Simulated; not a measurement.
# Rb2Mg2BN3: results and run times by method

The system is a crystal of composition Rb2Mg2BN3. A run at the r²SCAN level (8 atoms, 8×8×8 k mesh) finished in 77 s, on 1 thread of an Intel Xeon Platinum 8488C (Sapphire Rapids). Every run below took under five minutes.

Cell: 8 atoms, space group Fmm2, edges of 6.011, 5.825 and 7.020 Å, angles of 54.9°, 52.4° and 72.7°, 19.84 Å³ per atom. Single points, run with an electronic-structure code. Settings: an 8×8×8 k mesh; no spin polarisation. Each run used 1 thread of an Intel Xeon Platinum 8488C (Sapphire Rapids).

| Method | Basis | Gap (eV) | Pressure (GPa) | Largest force (eV/Å) | Wall time | Notes |
| --- | --- | --- | --- | --- | --- | --- |
| PBE | PAW, 420 eV | 0.52 | – | – | 63 s | started from an earlier run; also bands on a path |
| r²SCAN | PAW, 500 eV | 0.83 | −1.5 | 0.156 | 77 s | also forces and stress |

No cost ratio is given, since the runs differ in settings.

The r²SCAN run was launched with `dft run input.yaml --threads 1 --pin off --max-ram 2560MiB --backend cpu --events-out ev --progress --plain --runs-dir out`.

Each time is the wall time of a single run on a shared host, where other jobs can slow it. The times of the program are those of a development build of December 2026. Gaps are read on the k mesh, which can miss the band edges. Results belong to these settings; their convergence is not shown here.
